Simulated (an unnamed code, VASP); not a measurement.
# SrI2: results and run times by method

The system is a crystal of composition SrI2. A run at the G₀W₀@PBE level (3 atoms, 4×4×4 k mesh) took 59 s in the unnamed code, on one NVIDIA H100 GPU and 2 threads of an AMD EPYC 7R13 (Zen 3).

Cell: 3 atoms, space group Fm-3m, edges of 5.685 Å, angles of 60°, 43.30 Å³ per atom. Single points, run with the unnamed code. Settings: a 4×4×4 k mesh; no spin polarisation.

| Method | Basis | Gap (eV) | Pressure (GPa) | Wall time | Hardware | Notes |
| --- | --- | --- | --- | --- | --- | --- |
| PBE | PAW, 420 eV | 3.17 | 0.2 | 1.0 s | 4 threads, Arm Neoverse N1 | also forces and stress |
| PBEsol | PAW, 420 eV | 3.06 | −1.2 | 0.71 s | 4 threads, Arm Neoverse V1 | also forces and stress |
| r²SCAN | PAW, 500 eV | 3.60 | 0.0 | 3.1 s | 2 threads, Arm Neoverse V1 | also forces and stress |
| HF | PAW, 420 eV | 9.69 | 3.0 | 83 s | 2 threads, Arm Neoverse V1 | also forces, stress, bands on a path and fields on a grid |
| HSE06 | PAW, 420 eV | 4.06 | −0.1 | 16 s | 4 threads, Arm Neoverse V1 | also forces and stress |
| PBE0 | PAW, 420 eV | 4.76 | −0.1 | 72 s | 2 threads, Arm Neoverse V1 | also forces, stress and bands on a path |
| G₀W₀@HSE06 | PAW, 420 eV | 5.30 | – | 74 s | 1 × NVIDIA H100 + 2 threads, AMD EPYC 7R13 (Zen 3) | 712 empty bands; screening to 180 eV; contour deformation |
| G₀W₀@PBE | PAW, 420 eV | 4.95 | – | 59 s | 1 × NVIDIA H100 + 2 threads, AMD EPYC 7R13 (Zen 3) | 1382 empty bands; screening to 260 eV; contour deformation |
| G₀W₀@PBE0 | PAW, 420 eV | 5.50 | – | 2.0 min | 1 × NVIDIA H100 + 2 threads, AMD EPYC 7R13 (Zen 3) | 712 empty bands; screening to 180 eV; contour deformation |

No ratio to PBE is drawn for the higher levels, since the runs differ in hardware or settings. The gap is 0.89 eV wider with HSE06 than with PBE. The 5.30 eV of G₀W₀@HSE06 is a quasiparticle gap; its starting point has 4.06 eV.

The cell is the same as above. Single points, run with VASP 6.6.1. Settings: no spin polarisation.

| Method | Basis | k mesh | Gap (eV) | Pressure (GPa) | Notes |
| --- | --- | --- | --- | --- | --- |
| PBE | PAW (I, Sr_sv), 500 eV | 4×4×4 | 3.15 | 0.3 | also fields on a grid |
| r²SCAN | PAW (I, Sr_sv), 550 eV | 6×6×6 | 3.58 | 0.0 |  |
| HF | PAW (I, Sr_sv), 400 eV | 4×4×4 | 9.82 | 2.6 | also fields on a grid |
| HSE06 | PAW (I, Sr_sv), 400 eV | 4×4×4 | 4.07 | −0.1 | also fields on a grid |

The starting cell is the same as above. Relaxation of cell and atoms, run with the unnamed code. Further output: fields on a grid. Settings: plane waves to 420 eV with PAW; a 4×4×4 k mesh; no spin polarisation. HSE06 took 70 s on 2 threads of an Arm Neoverse V1. Result: relaxed volume 43.18 Å³/atom, gap 4.06 eV.

Starting cell: 3 atoms, space group Fm-3m, edges of 5.701 Å, angles of 60°, 43.68 Å³ per atom. Relaxations of cell and atoms, run with the unnamed code. Settings: a 6×6×6 k mesh; no spin polarisation. Each run used 2 threads of an Arm Neoverse V1.

| Method | Basis | Relaxed volume (Å³/atom) | Gap (eV) | Wall time |
| --- | --- | --- | --- | --- |
| PBEsol | PAW, 420 eV | 41.08 | 2.96 | 7.6 s |
| r²SCAN | PAW, 500 eV | 43.30 | 3.60 | 15 s |

No ratio is drawn from the two times, since the runs differ in settings.

The r²SCAN (unnamed code, relaxation) run was launched with `dft run input.yaml --threads 2 --pin off --max-ram 2211MiB --backend cpu --events-out ev --progress --plain --runs-dir out`.

Each time is the wall time of a single run on a shared host, where other jobs can slow it. Other jobs may have used the GPU too. The unnamed code was a development build of December 2026, and later builds may differ in speed. Gaps are read on the k mesh, which can miss the band edges. The results hold for the settings shown, and need not be converged.
